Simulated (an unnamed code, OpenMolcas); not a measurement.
# How long does CCSD(T) take for C2H5AlN2?

C2H5AlN2 (SMILES C#[C][Al]([NH2])[NH2]) has 10 atoms, and is taken here as neutral and with spin multiplicity 3, which need not be its ground state. A run at the CCSD(T)/def2-SVP level (99 basis functions) took 2.8 min in the unnamed code, on 1 thread of an Intel Xeon Platinum 8488C (Sapphire Rapids).

Neighbour distances include: Al–N 1.76 Å, Al–C 1.91 Å, C–C 1.21 Å, N–H 1.01 Å. Single points, run with the unnamed code. Settings: def2-SVP (99 functions); unrestricted. Each run used 1 thread of an Intel Xeon Platinum 8488C (Sapphire Rapids).

| Method | Energy (hartree) | Correlation energy (hartree) | Wall time | Notes |
| --- | --- | --- | --- | --- |
| BLYP | −430.70780 | – | 68 s |  |
| PBE | −430.39997 | – | 48 s |  |
| r²SCAN | −430.64102 | – | 53 s |  |
| HF | −429.12121 | – | 33 s |  |
| B3LYP | −430.79365 | – | 33 s |  |
| PBE0 | −430.43235 | – | 50 s |  |
| ωB97M-V | −430.67103 | – | 6.7 min |  |
| B2PLYP | −430.44567 | – | 89 s | 9 frozen orbitals |
| MP2 | −429.71388 | −0.59267 | 39 s | 9 frozen orbitals |
| RPA@PBE0 | −429.99007 | −0.89436 | 65 s | 9 frozen orbitals |
| CCSD(T) | −429.78706 | −0.66585 | 2.8 min | 9 frozen orbitals |

No ratio to PBE is drawn for the higher levels, because of different settings or searches for a lower state. MP2 gives 89 % of the correlation energy of CCSD(T).

The geometry is the same as above. Single points, run with OpenMolcas 26.06. Settings: def2-SVP (99 functions); unrestricted. Each one ran with 1 thread of an Intel Xeon 6975P-C (Granite Rapids).

| Method | Energy (hartree) | Dipole (D) |
| --- | --- | --- |
| PBE | −430.39996 | 4.28 |
| r²SCAN | −430.64102 | 0.71 |
| HF | −429.12121 | 0.09 |
| PBE0 | −430.43235 | 0.02 |

The CCSD(T) run was launched with `dft run job.yaml --threads 1 --pin off --max-ram 3480MiB --events-out events.jsonl --progress --plain --runs-dir runs`.

Times are wall-clock times, each measured once on a host shared with other jobs, which makes it rough. The unnamed code was a development build of December 2026, and later builds may differ in speed. Unless noted, its times include a search for a lower state from other starts. Results belong to these settings; their convergence is not shown here.
